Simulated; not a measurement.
What PBE and RPA@PBE cost for Si2Te4

Si2Te4 has 6 atoms, and is taken here with a charge of −1 and with spin multiplicity 2. A run at the RPA@PBE/def2-SVPD level (188 basis functions) finished in 20 s, on 4 threads of an Arm Neoverse V1, building on an earlier run. Every run below took under a minute.

Neighbour distances: Si–Te 2.46 to 2.60 Å. Single points, computed with an electronic-structure code. Settings: unrestricted; no search from other starts. Each one ran with 4 threads of an Arm Neoverse V1.

Method     Basis                      Energy (hartree)  Correlation energy (hartree)  Wall time  Notes
LDA        def2-SVP (140 functions)   −1647.28006       –                             2.1 s      core potential; started from an earlier run
PBE-D4     def2-SVP (140 functions)   −1650.81658       –                             4.5 s      core potential; started from an earlier run; also forces
r²SCAN-D4  def2-SVP (140 functions)   −1651.48584       –                             12 s       core potential; started from an earlier run
HF         STO-3G (126 functions)     −26759.87228      –                             18 s
PBE0-D4    def2-SVP (140 functions)   −1650.93056       –                             5.5 s      core potential; started from an earlier run
ωB97X-V    def2-SVP (140 functions)   −1650.91837       –                             30 s       core potential; started from an earlier run
B2PLYP     def2-SVP (140 functions)   −1649.71853       –                             11 s       26 frozen orbitals; core potential; started from an earlier run
MP2        def2-SVPD (188 functions)  −1646.53834       −0.67263                      23 s       26 frozen orbitals; core potential; started from an earlier run
RPA@PBE    def2-SVPD (188 functions)  −1646.87145       −1.08049                      20 s       26 frozen orbitals; core potential; started from an earlier run

No ratio to PBE-D4/def2-SVP is drawn for the higher levels, since the runs differ in settings. The highest filled level lies above zero in at least one run, where the extra charge is then held only by the finite basis.

The RPA@PBE/def2-SVPD run was launched with:
    dft run in.yaml --threads 4 --pin off --events-out ev --progress --plain --max-ram 4787MiB

Times are wall-clock times, each measured once on a host shared with other jobs, which makes it rough. The program was a development build of December 2026, and later builds may differ in speed. The results hold for the settings shown, and need not be converged.
